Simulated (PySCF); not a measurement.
How long does PBE0 take for C7H12B?

C7H12B (SMILES CB(C)C#C[C+](C)C) has 20 atoms, and is taken here with a charge of +1 and with spin multiplicity 1. An NMR calculation at the PBE0/pcSseg-1 level (196 basis functions) finished in 45 s in PySCF, on 1 thread of an Arm Neoverse V2. Every run below took under five minutes.

Neighbour distances: C–C 1.23 to 1.47 Å, B–C 1.49 to 1.58 Å, C–H 1.09 to 1.10 Å. NMR calculations, computed with PySCF 2.14.0 (with in-house routines). Settings: density fitting. Each run used 1 thread of an Arm Neoverse V2.

Method    Basis                         Mean C shielding (ppm)  Mean H shielding (ppm)  HOMO–LUMO gap (eV)  Wall time  Notes
PBE0      pcSseg-1 (196 functions)      77.3                    28.98                   4.49                45 s       also field gradients, a triplet excitation and fields on a grid
mPW1PW91  ANO-RCC-VDZP (172 functions)  85.0                    29.18                   4.51                61 s       also field gradients and a triplet excitation
ωB97X-D   6-31G (96 functions)          100.6                   30.30                   7.99                16 s

No ratio to PBE0/pcSseg-1 is drawn for mPW1PW91/ANO-RCC-VDZP or ωB97X-D/6-31G, since the runs differ in settings.

Each time is the wall time of a single run on a host shared with other jobs, which makes it rough. The results hold for the settings shown, and need not be converged.
